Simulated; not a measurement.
# Timings for LaIrSi: LDA, r²SCAN and more

The system is a crystal of composition LaIrSi. A relaxation of cell and atoms at the r²SCAN level (12 atoms, 6×6×6 k mesh) finished in 76 s, on 8 threads of an Arm Neoverse V2. Every run below took under five minutes.

Starting cell: 12 atoms, space group P2_13, edges of 6.363 Å, angles of 90°, 21.47 Å³ per atom. Relaxations of cell and atoms, computed with an electronic-structure code. Settings: a 6×6×6 k mesh; no spin polarisation.

| Method | Basis | Relaxed volume (Å³/atom) | Gap (eV) | Wall time | Hardware | Notes |
| --- | --- | --- | --- | --- | --- | --- |
| LDA | PAW, 420 eV | 21.02 | none | 2.7 min | 4 threads, Intel Xeon at 2.5 GHz (Skylake/Cascade Lake) | also fields on a grid |
| PBEsol | PAW, 420 eV | 21.44 | none | 2.0 min | 4 threads, Intel Xeon at 2.5 GHz (Skylake/Cascade Lake) | also fields on a grid |
| r²SCAN | PAW, 500 eV | 21.96 | none | 76 s | 8 threads, Arm Neoverse V2 |  |

No ratio to LDA is drawn for r²SCAN, since the runs differ in hardware and settings.

The r²SCAN run was launched with `dft run input.yaml --threads 8 --pin off --max-ram 22528MiB --backend cpu --events-out ev --progress --plain --runs-dir out`.

Each time is the wall time of a single run on a host shared with other jobs, which makes it rough. The times of the program are those of a development build of December 2026. Results belong to these settings; their convergence is not shown here.
